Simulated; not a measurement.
# What PBE and CCSD(T) cost for CH7AlN

CH7AlN has 10 atoms, and is taken here with a charge of +1 and with spin multiplicity 1. A run at the CCSD(T)/def2-TZVPP level (202 basis functions) finished in 26 s, on 2 threads of an Intel Xeon Platinum 8488C (Sapphire Rapids). Every run below took under a minute.

Neighbour distances: C–N 1.48 Å, Al–H 1.78 Å, N–H 1.02 to 1.09 Å, C–H 1.09 Å. No bond of normal length joins CH6N and AlH, which come within 1.38 Å. Single points, run with an electronic-structure code. Settings: def2-TZVPP (202 functions). Each run used 2 threads of an Intel Xeon Platinum 8488C (Sapphire Rapids).

| Method | Energy (hartree) | Correlation energy (hartree) | HOMO–LUMO gap (eV) | Wall time | Notes |
| --- | --- | --- | --- | --- | --- |
| PBE-D4 | −338.99580 | – | – | 1.4 s |  |
| r²SCAN-D4 | −339.16475 | – | – | 2.4 s |  |
| B3LYP-D4 | −339.30147 | – | – | 1.7 s |  |
| PBE0-D4 | −339.02994 | – | 4.62 | 1.7 s |  |
| ωB97M-V | −339.18317 | – | – | 4.7 s |  |
| CCSD(T) | −338.62463 | −0.53020 | – | 26 s | 7 frozen orbitals |

At the same numerical settings on the same kind of machine, r²SCAN-D4 took about 1.7 times as long as PBE-D4, ωB97M-V about 3.2 times and CCSD(T) about 18 times.

The CCSD(T) run was launched with `dft run in.yaml --threads 2 --pin off --events-out ev --progress --plain --max-ram 4352MiB`.

Times are wall-clock times, each measured once on a host shared with other jobs, which makes it rough. The times of the program are those of a development build of December 2026. Unless noted, its times include a search for a lower state from other starts. The results hold for the settings shown, and need not be converged.
